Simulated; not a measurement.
# How long does r²SCAN take for C3H6AlLi?

C3H6AlLi has 11 atoms, and is taken here as neutral and with spin multiplicity 1. A run at the r²SCAN-D4/def2-SVP level (99 basis functions) finished in 4.8 s, on 2 threads of an AMD EPYC (Zen 3). Every run below took under ten seconds.

Neighbour distances include: Al–C 1.93 Å, C–C 1.35 to 1.46 Å, Li–C 1.98 to 2.21 Å, Al–H 1.56 to 1.57 Å. Single points, run with an electronic-structure code. Each one ran with 2 threads of an AMD EPYC (Zen 3).

| Method | Basis | Energy (hartree) | Wall time | Notes |
| --- | --- | --- | --- | --- |
| r²SCAN-D4 | def2-SVP (99 functions) | −367.55772 | 4.8 s | no search from other starts |
| HF | STO-3G (35 functions) | −361.98266 | 0.78 s |  |

No cost ratio is given, since the runs differ in settings.

The r²SCAN-D4/def2-SVP run was launched with `dft run input.yaml --threads 2 --pin off --max-ram 4350MiB --events-out events.jsonl --progress --plain --runs-dir runs`.

Times are wall-clock times, each measured once on a shared host, where other jobs can slow it. The program was a development build of December 2026, and later builds may differ in speed. Unless noted, its times include a search for a lower state from other starts. The results hold for the settings shown, and need not be converged.
